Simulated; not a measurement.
# The cost of calculations on Be3ZnSe

The system is a crystal of composition Be3ZnSe. A run at the r²SCAN level (10 atoms, 8×6×6 k mesh) needed 86 s, on 1 thread of an AMD EPYC 7R43 (Zen 3). Every run below took under five minutes.

Cell: 10 atoms, space group Pmmn, edges of 3.797, 5.762 and 6.446 Å, angles of 90°, 14.10 Å³ per atom. Single points with forces and stress, run with an electronic-structure code. Settings: an 8×6×6 k mesh; no spin polarisation. Each one ran with 1 thread of an AMD EPYC 7R43 (Zen 3).
- PBE (plane waves to 420 eV with PAW; also DOS, populations and fields on a grid): 1.8 min; no gap, pressure 0.0 GPa, largest force 0.004 eV/Å
- r²SCAN (plane waves to 500 eV with PAW): 86 s; no gap, pressure −0.9 GPa, largest force 0.222 eV/Å

No ratio is drawn from the two times, since the runs differ in settings.

The r²SCAN run was launched with `dft run input.yaml --threads 1 --pin off --max-ram 2560MiB --backend cpu --events-out ev --progress --plain --runs-dir out`.

Times are wall-clock times, each measured once on a shared host, where other jobs can slow it. The times of the program are those of a development build of December 2026. Results belong to these settings; their convergence is not shown here.
